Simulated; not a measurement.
# Timings for SrCa3Sn4O12: PBE and r²SCAN

The system is a crystal of composition SrCa3Sn4O12. A run at the r²SCAN level (20 atoms, 4×3×4 k mesh) finished in 2.1 min, on 1 thread of an Intel Xeon Platinum 8375C (Ice Lake). Every run below took under five minutes.

Cell: 20 atoms, space group Pm, edges of 5.638, 8.051 and 5.768 Å, angles of 90°, 13.09 Å³ per atom. Single points with forces, stress, populations and field gradients, computed with an electronic-structure code. Settings: a 4×3×4 k mesh; no spin polarisation. Hardware for each run: 1 thread of an Intel Xeon Platinum 8375C (Ice Lake).

| Method | Basis | Gap (eV) | Pressure (GPa) | Largest force (eV/Å) | Wall time | Notes |
| --- | --- | --- | --- | --- | --- | --- |
| PBE | PAW, 420 eV | 2.14 | −0.4 | 0.071 | 61 s |  |
| r²SCAN | PAW, 500 eV | 2.67 | −6.0 | 0.181 | 2.1 min | also fields on a grid |

No ratio is drawn from the two times, since the runs differ in settings.

The r²SCAN run was launched with `dft run input.yaml --threads 1 --pin off --max-ram 2560MiB --backend cpu --events-out ev --progress --plain --runs-dir out`.

Each time is the wall time of a single run on a shared host, where other jobs can slow it. The times of the program are those of a development build of December 2026. Gaps are read on the k mesh, which can miss the band edges. Results belong to these settings; their convergence is not shown here.
